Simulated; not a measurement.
# Ga47N47Te: results and run times by method

The system is a supercell of composition Ga47N47Te with a charge of −2 per cell. A run at the HSE06 level (95 atoms, 1×1×1 shifted k mesh) finished in 31 s, on one NVIDIA H100 GPU and 4 threads of an AMD EPYC 7R13 (Zen 3), building on an earlier run. Every run below took under a minute.

Cell: 95 atoms, edges of 11.150, 11.150 and 10.487 Å, angles of 90°, 90° and 120°, 11.88 Å³ per atom. Single points with forces, run with an electronic-structure code. Settings: no spin polarisation. Each run used one NVIDIA H100 GPU and 4 threads of an AMD EPYC 7R13 (Zen 3).
- PBE (plane waves to 420 eV with PAW (an earlier set); 2×2×2 shifted mesh; started from an earlier run; also populations and analysis of states): 13 s; gap 1.33 eV, largest force 0.059 eV/Å
- r²SCAN (plane waves to 500 eV with PAW (an earlier set); 1×1×1 shifted mesh): 3.4 s; gap 2.11 eV, largest force 0.579 eV/Å
- HSE06 (plane waves to 420 eV with PAW (an earlier set); 1×1×1 shifted mesh; started from an earlier run; also populations and analysis of states): 31 s; gap 2.80 eV, largest force 0.529 eV/Å

No ratio to PBE is drawn for r²SCAN or HSE06, since the runs differ in settings.

Each time is the wall time of a single run on a shared host, where other jobs can slow it. Other jobs may have used the GPU too. The program was a development build of December 2026, and later builds may differ in speed. Gaps lie between the cell's highest filled and lowest empty level on the k mesh. Results belong to these settings; their convergence is not shown here.
